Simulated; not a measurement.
# What PBE and PBE0 cost for Ge5Si5

Ge5Si5 has 10 atoms, and is taken here as neutral and with spin multiplicity 3, which need not be its ground state. A run at the PBE0-D4/def2-SVP level (250 basis functions) finished in 77 s, on 4 threads of an Arm Neoverse V1. Every run below took under five minutes.

Neighbour distances: Ge–Ge 2.51 to 2.94 Å, Ge–Si 2.42 to 2.79 Å, Si–Si 2.45 to 2.55 Å. Single points, run with an electronic-structure code. Settings: def2-SVP (250 functions); unrestricted; no search from other starts. Each one ran with 4 threads of an Arm Neoverse V1.

| Method | Energy (hartree) | Wall time | Notes |
| --- | --- | --- | --- |
| PBE-D4 | −11828.60795 | 58 s | started from an earlier run |
| r²SCAN-D4 | −11830.68848 | 2.3 min | started from an earlier run |
| PBE0-D4 | −11828.95565 | 77 s |  |

No ratio to PBE-D4 is drawn for r²SCAN-D4 or PBE0-D4, because of different settings or a start from an earlier run.

The PBE0-D4 run was launched with `dft run in.yaml --threads 4 --pin off --events-out ev --progress --plain --max-ram 6963MiB`.

Times are wall-clock times, each measured once on a shared host, where other jobs can slow it. The times of the program are those of a development build of December 2026. Results belong to these settings; their convergence is not shown here.
